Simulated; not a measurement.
GaAlSnH3: results and run times by method

GaAlSnH3 (SMILES [Ga][Al][SnH2].[H]) has 6 atoms, and is taken here as neutral and with spin multiplicity 2. A run at the r²SCAN-D4/def2-SVP level (91 basis functions) finished in 1.7 s, on 2 threads of an Intel Xeon 6975P-C (Granite Rapids). Every run below took under a minute.

Neighbour distances: Al–Sn 2.58 Å, Ga–Al 2.73 Å, Sn–H 1.88 Å. No bond of normal length joins GaAlSnH2 and H, which come within 2.04 Å. Single points, run with an electronic-structure code. Settings: unrestricted. Each run used 2 threads of an Intel Xeon 6975P-C (Granite Rapids).

Method     Basis                    Energy (hartree)  Wall time  Notes
r²SCAN-D4  def2-SVP (91 functions)  −2383.02094       1.7 s      no search from other starts; core potential
HF         STO-3G (57 functions)    −8104.86856       20 s

No ratio is drawn from the two times, since the runs differ in settings. ⟨S²⟩ of the unrestricted determinant reaches 2.19, against 0.75 for a pure spin state.

The r²SCAN-D4/def2-SVP run was launched with:
    dft run input.yaml --threads 2 --pin off --max-ram 4350MiB --events-out events.jsonl --progress --plain --runs-dir runs

Each time is the wall time of a single run on a shared host, where other jobs can slow it. The times of the program are those of a development build of December 2026. Unless noted, its times include a search for a lower state from other starts. Results belong to these settings; their convergence is not shown here.
